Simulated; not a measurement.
# What PBE and HSE06 cost for LuHO2

The system is a crystal of composition LuHO2. A run at the HSE06 level (8 atoms, 4×4×4 k mesh) finished in 1.7 min, on 4 threads of an Arm Neoverse V2.

Cell: 8 atoms, space group P2_1/m, edges of 4.247, 3.540 and 5.830 Å, angles of 90°, 109.4° and 90°, 10.33 Å³ per atom. Single points with forces, stress and bands on a path, run with an electronic-structure code. Settings: no spin polarisation. Hardware for each run: 4 threads of an Arm Neoverse V2.

| Method | Basis | k mesh | Gap (eV) | Pressure (GPa) | Largest force (eV/Å) | Wall time | Notes |
| --- | --- | --- | --- | --- | --- | --- | --- |
| PBE | PAW, 420 eV | 6×8×6 | 3.89 | 4.5 | 0.414 | 18 s |  |
| r²SCAN | PAW, 500 eV | 6×8×6 | 4.43 | 0.0 | 0.003 | 30 s |  |
| HSE06 | PAW, 420 eV | 4×4×4 | 5.59 | 1.3 | 0.204 | 1.7 min | also fields on a grid |
| PBE0 | PAW, 420 eV | 4×4×4 | 6.31 | 1.3 | 0.196 | 95 s |  |

No ratio to PBE is drawn for r²SCAN, HSE06 or PBE0, since the runs differ in settings.

Starting cell: 8 atoms, space group P2_1/m, edges of 4.284, 3.582 and 5.891 Å, angles of 90°, 109.4° and 90°, 10.66 Å³ per atom. Relaxation of cell and atoms, run with an electronic-structure code. Settings: plane waves to 500 eV with PAW; a 6×6×4 k mesh; no spin polarisation. r²SCAN took 86 s on 4 threads of an Arm Neoverse V2. Result: relaxed volume 10.33 Å³/atom, gap 4.43 eV.

The HSE06 run was launched with `dft run input.yaml --threads 4 --pin off --max-ram 5529MiB --backend cpu --events-out ev --progress --plain --runs-dir out`.

Each time is the wall time of a single run on a host shared with other jobs, which makes it rough. The program was a development build of December 2026, and later builds may differ in speed. Gaps are read on the k mesh, which can miss the band edges. The results hold for the settings shown, and need not be converged.
